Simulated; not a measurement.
How long does PBE0 take for C2H5BFNO?

C2H5BFNO (SMILES FC1NBCO1) has 11 atoms, and is taken here as neutral and with spin multiplicity 1. A geometry optimisation at the PBE0-D4/def2-SVP level (109 basis functions) took 45 s, on 1 thread of an Arm Neoverse V1. Every run below took under five minutes.

Neighbour distances at the start include: C–F 1.40 Å, C–O 1.37 to 1.45 Å, C–N 1.44 Å, B–N 1.40 Å. Geometry optimisation, computed with an electronic-structure code. Settings: def2-SVP (109 functions). PBE0-D4 took 45 s on 1 thread of an Arm Neoverse V1. Result: energy −333.32180 hartree, dipole 2.10 D.

Neighbour distances at the start include: C–F 1.32 Å, C–O 1.42 to 1.43 Å, C–N 1.48 Å, B–N 1.55 Å. Geometry optimisation, computed with an electronic-structure code. Settings: def2-SVP (109 functions). B3LYP-D4 took 76 s on 2 threads of an Arm Neoverse N1. Result: energy −333.69050 hartree, dipole 2.11 D.

The PBE0-D4 run was launched with:
    dft run input.yaml --threads 1 --pin off --max-ram 2560MiB --backend cpu --events-out ev --progress --plain --runs-dir out

Times are wall-clock times, each measured once on a shared host, where other jobs can slow it. The program was a development build of December 2026, and later builds may differ in speed. Unless noted, its times include a search for a lower state from other starts. The results hold for the settings shown, and need not be converged.
